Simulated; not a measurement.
# RuSi7O16: results and run times by method

The system is a supercell of composition RuSi7O16 with a charge of +1 per cell. A run at the HSE06 level (24 atoms, 1×1×1 shifted k mesh) finished in 14 s, on 8 threads of an AMD EPYC 9R45 (Zen 5), building on an earlier run.

Cell: 24 atoms, edges of 8.726, 8.726 and 7.186 Å, angles of 65.7°, 65.7° and 48.6°, 15.27 Å³ per atom. Single points with forces, run with an electronic-structure code. Settings: a 1×1×1 shifted k mesh; spin-polarised; total moment held.

| Method | Basis | Gap (eV) | Largest force (eV/Å) | Net moment (μB) | Wall time | Hardware | Notes |
| --- | --- | --- | --- | --- | --- | --- | --- |
| PBE | PAW (an earlier set), 550 eV | 0.42 | 0.011 | 3.00 | 2.1 s | 8 threads, AMD EPYC 9R45 (Zen 5) |  |
| r²SCAN | PAW (an earlier set), 500 eV | 1.04 | 0.349 | 3.00 | 3.7 s | 8 threads, AMD EPYC 9R45 (Zen 5) |  |
| HSE06 | PAW (an earlier set), 420 eV | 2.37 | 0.797 | 3.00 | 14 s | 8 threads, AMD EPYC 9R45 (Zen 5) | started from an earlier run; also populations, field gradients and analysis of states |
| HSE06 | PAW (an earlier set), 420 eV | 2.37 | 0.797 | 3.00 | 31 s | 1 × NVIDIA H100 + 2 threads, AMD EPYC 7R13 (Zen 3) | started from an earlier run; also populations, field gradients and analysis of states |

No ratio to PBE is drawn for r²SCAN, HSE06 (CPU) or HSE06 (GPU), since the runs differ in hardware or settings.

The HSE06 (CPU) run was launched with `dft run input.yaml --threads 8 --pin off --max-ram 19783MiB --backend cpu --events-out ev --progress --plain --runs-dir out`.

Each time is the wall time of a single run on a host shared with other jobs, which makes it rough. Other jobs may have used the GPU too. The program was a development build of December 2026, and later builds may differ in speed. With spin, its times can include a search for a lower state. Gaps lie between the cell's highest filled and lowest empty level on the k mesh. The 1×1×1 mesh is coarse, and a denser one would cost more. Results belong to these settings; their convergence is not shown here.
